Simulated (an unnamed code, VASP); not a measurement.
# TlSbS2 at 2 levels of theory: results, times and hardware

The system is a crystal of composition TlSbS2. A relaxation of cell and atoms at the r²SCAN+rVV10 level (8 atoms, 4×4×4 k mesh) finished in 41 s in the unnamed code, on 4 threads of an Arm Neoverse V2.

Starting cell: 8 atoms, space group I-42d, edges of 6.543 Å, angles of 110.6°, 110.6° and 107.2°, 26.92 Å³ per atom. Relaxation of cell and atoms, run with the unnamed code. Settings: plane waves to 500 eV with PAW; a 4×4×4 k mesh; no spin polarisation. r²SCAN+rVV10 took 41 s on 4 threads of an Arm Neoverse V2. Result: relaxed volume 27.75 Å³/atom, no gap.

Starting cell: 8 atoms, space group P1, edges of 6.490, 6.481 and 6.586 Å, angles of 110.5°, 110.9° and 106.7°, 26.71 Å³ per atom. Relaxation of cell and atoms, computed with VASP 6.6.1. Settings: plane waves to 500 eV with PAW (S, Sb, Tl_d); a 4×4×4 k mesh; no spin polarisation; PBEsol. Result: relaxed volume 25.73 Å³/atom, gap 0.99 eV.

The r²SCAN+rVV10 run was launched with `dft run input.yaml --threads 4 --pin off --max-ram 4608MiB --backend cpu --events-out ev --progress --plain --runs-dir out`.

Each time is the wall time of a single run on a host shared with other jobs, which makes it rough. The times of the unnamed code are those of a development build of December 2026. Gaps are read on the k mesh, which can miss the band edges. Results belong to these settings; their convergence is not shown here.
